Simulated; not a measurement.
Timings for C6H19N3Si: PBE, PBE0 and more

C6H19N3Si has 29 atoms, and is taken here as neutral and with spin multiplicity 3, which need not be its ground state. A run at the PBE0-D4/def2-TZVP level (430 basis functions) needed 87 s, on 4 threads of an Arm Neoverse V2.

Neighbour distances include: Si–N 1.73 Å, C–N 1.45 Å, C–C 1.53 Å, Si–H 1.51 Å. Single points, computed with an electronic-structure code. Settings: def2-TZVP (430 functions); unrestricted; no search from other starts. Hardware for each run: 4 threads of an Arm Neoverse V2.

Method     Energy (hartree)  Wall time  Notes
PBE-D4     −693.20206        55 s       started from an earlier run
r²SCAN-D4  −693.59772        91 s       started from an earlier run
PBE0-D4    −693.26469        87 s

No ratio to PBE-D4 is drawn for r²SCAN-D4 or PBE0-D4, because of different settings or a start from an earlier run.

The PBE0-D4 run was launched with:
    dft run in.yaml --threads 4 --pin off --events-out ev --progress --plain --max-ram 6963MiB

Each time is the wall time of a single run on a shared host, where other jobs can slow it. The times of the program are those of a development build of December 2026. The results hold for the settings shown, and need not be converged.
